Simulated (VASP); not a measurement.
# The cost of calculations on ZrZnBr6

The system is a crystal of composition ZrZnBr6. A run at the r²SCAN level (8 atoms, 6×6×6 k mesh) needed 14 min in VASP, with 1 MPI rank on an Intel Xeon.

Cell: 8 atoms, space group Fm-3m, edges of 7.451 Å, angles of 60°, 36.57 Å³ per atom. Single points with forces and stress, run with VASP 6.6.1. Settings: a 6×6×6 k mesh; no spin polarisation.
- PBE (plane waves to 520 eV with PAW (Br, Zn, Zr_sv)): 5.5 min with 1 MPI rank on an AMD EPYC 7R43 (Zen 3); gap 1.33 eV, pressure 0.1 GPa, largest force 0.002 eV/Å
- r²SCAN (plane waves to 550 eV with PAW (Br, Zn, Zr_sv)): 14 min with 1 MPI rank on an Intel Xeon; gap 1.75 eV, pressure −0.8 GPa, largest force 0.034 eV/Å

No cost ratio is given, since the runs differ in hardware and settings. The time of r²SCAN includes a first step with PBE, which took 4.3 min. A busy host probably lengthened the run of PBE.

Each step of the r²SCAN run was launched with `mpirun -np 1 vasp_std > vasp.out`.

Each time is the wall time of a single run on a shared host, where other jobs can slow it. Gaps are read on the k mesh, which can miss the band edges. Results belong to these settings; their convergence is not shown here.
